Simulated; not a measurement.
# Timings for TiNbB2: PBE, HSE06 and more

The system is a crystal of composition TiNbB2. A run at the HSE06 level (4 atoms, 6×6×6 k mesh) finished in 2.4 min, on one NVIDIA H100 GPU and 2 threads of an AMD EPYC 7R13 (Zen 3). Every run below took under five minutes.

Cell: 4 atoms, space group Amm2, edges of 3.100, 4.635 and 4.635 Å, angles of 41.7°, 90° and 90°, 11.07 Å³ per atom. Single points with forces and stress, computed with an electronic-structure code. Settings: no spin polarisation.
- PBE (plane waves to 420 eV with PAW; 6×6×6 mesh): 2.6 s on 2 threads of an Intel Xeon at 2.7 GHz; no gap, pressure −0.5 GPa, largest force 0.133 eV/Å
- r²SCAN (plane waves to 500 eV with PAW; 9×9×9 mesh; also fields on a grid): 16 s on 2 threads of an Arm Neoverse V2; no gap, pressure −1.7 GPa, largest force 0.098 eV/Å
- HSE06 (plane waves to 420 eV with PAW; 6×6×6 mesh; also bands on a path): 2.4 min on one NVIDIA H100 GPU and 2 threads of an AMD EPYC 7R13 (Zen 3); no gap, pressure −5.0 GPa, largest force 0.142 eV/Å
- PBE0 (plane waves to 420 eV with PAW; 6×6×6 mesh): 70 s on one NVIDIA H100 GPU and 2 threads of an AMD EPYC 7R13 (Zen 3); no gap, pressure −5.3 GPa, largest force 0.177 eV/Å

No ratio to PBE is drawn for r²SCAN, HSE06 or PBE0, since the runs differ in hardware and settings.

The r²SCAN run was launched with `dft run input.yaml --threads 2 --pin off --max-ram 5632MiB --backend cpu --events-out ev --progress --plain --runs-dir out`.

Each time is the wall time of a single run on a shared host, where other jobs can slow it. Other jobs may have used the GPU too. The program was a development build of December 2026, and later builds may differ in speed. The results hold for the settings shown, and need not be converged.
